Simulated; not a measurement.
# The cost of calculations on HgSiP2

The system is a crystal of composition HgSiP2. A run at the HSE06 level (8 atoms, 4×4×4 k mesh) took 2.6 min, on 4 threads of an Arm Neoverse V1. Every run below took under five minutes.

Cell: 8 atoms, space group I-42d, edges of 6.634 Å, angles of 129.6°, 129.6° and 74.1°, 21.16 Å³ per atom. Single points with forces, stress and bands on a path, run with an electronic-structure code. Settings: no spin polarisation. Each run used 4 threads of an Arm Neoverse V1.
- PBE (plane waves to 420 eV with PAW; 6×6×6 mesh): 15 s; gap 1.18 eV, pressure 1.9 GPa, largest force 0.030 eV/Å
- r²SCAN (plane waves to 500 eV with PAW; 6×6×6 mesh): 15 s; gap 1.48 eV, pressure 0.0 GPa, largest force 0.001 eV/Å
- HSE06 (plane waves to 420 eV with PAW; 4×4×4 mesh): 2.6 min; gap 1.99 eV, pressure −0.2 GPa, largest force 0.011 eV/Å
- PBE0 (plane waves to 420 eV with PAW; 4×4×4 mesh): 2.8 min; gap 2.64 eV, pressure −0.4 GPa, largest force 0.003 eV/Å

No ratio to PBE is drawn for r²SCAN, HSE06 or PBE0, since the runs differ in settings.

Starting cell: 8 atoms, space group I-42d, edges of 6.688 Å, angles of 129.6°, 129.6° and 74.1°, 21.66 Å³ per atom. Relaxation of cell and atoms, computed with an electronic-structure code. Further output: fields on a grid. Settings: plane waves to 500 eV with PAW; a 6×6×6 k mesh; no spin polarisation. r²SCAN took 59 s on 4 threads of an Arm Neoverse V1. Result: relaxed volume 21.16 Å³/atom, gap 1.48 eV.

The HSE06 run was launched with `dft run input.yaml --threads 4 --pin off --max-ram 5529MiB --backend cpu --events-out ev --progress --plain --runs-dir out`.

Each time is the wall time of a single run on a shared host, where other jobs can slow it. The times of the program are those of a development build of December 2026. Gaps are read on the k mesh, which can miss the band edges. Results belong to these settings; their convergence is not shown here.
